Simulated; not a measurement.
# C5H5ClO: results and run times by method

C5H5ClO (SMILES C=CC(=O)C=CCl) has 12 atoms, and is taken here as neutral and with spin multiplicity 1. A run at the r²SCAN-D4/def2-SVP level (127 basis functions) took 2.6 s, on 2 threads of an Intel Xeon at 2.7 GHz. Every run below took under ten seconds.

Neighbour distances: C–Cl 1.70 Å, C–O 1.22 Å, C–C 1.33 to 1.48 Å, C–H 1.08 Å. Single points, computed with an electronic-structure code. Each run used 2 threads of an Intel Xeon at 2.7 GHz.
- r²SCAN-D4 (def2-SVP, 127 functions; no search from other starts): 2.6 s; energy −728.38882 hartree
- HF (STO-3G, 44 functions): 0.51 s; energy −718.24557 hartree

No cost ratio is given, since the runs differ in settings.

The r²SCAN-D4/def2-SVP run was launched with `dft run input.yaml --threads 2 --pin off --max-ram 4350MiB --events-out events.jsonl --progress --plain --runs-dir runs`.

Each time is the wall time of a single run on a shared host, where other jobs can slow it. The times of the program are those of a development build of December 2026. Unless noted, its times include a search for a lower state from other starts. Results belong to these settings; their convergence is not shown here.
